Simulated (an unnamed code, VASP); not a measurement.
# How long does r²SCAN take for Ba3Nb?

The system is a crystal of composition Ba3Nb. A relaxation of cell and atoms at the r²SCAN level (4 atoms, 8×8×8 k mesh) needed 84 s in the unnamed code, on 1 thread of an Intel Xeon at 2.7 GHz.

Starting cell: 4 atoms, space group Pm-3m, edges of 5.231 Å, angles of 90°, 35.79 Å³ per atom. Relaxation of cell and atoms, computed with the unnamed code. Settings: plane waves to 500 eV with PAW; an 8×8×8 k mesh; no spin polarisation. r²SCAN took 84 s on 1 thread of an Intel Xeon at 2.7 GHz. Result: relaxed volume 40.21 Å³/atom, no gap.

Starting cell: 4 atoms, space group Pm-3m, edges of 5.200 Å, angles of 90°, 35.15 Å³ per atom. Relaxation of cell and atoms, computed with VASP 6.6.1. Settings: plane waves to 500 eV with PAW (Ba_sv, Nb_sv); an 8×8×8 k mesh; no spin polarisation; PBEsol. Result: relaxed volume 37.36 Å³/atom, no gap.

The r²SCAN run was launched with `dft run input.yaml --threads 1 --pin off --max-ram 2560MiB --backend cpu --events-out ev --progress --plain --runs-dir out`.

Each time is the wall time of a single run on a host shared with other jobs, which makes it rough. The times of the unnamed code are those of a development build of December 2026. Results belong to these settings; their convergence is not shown here.
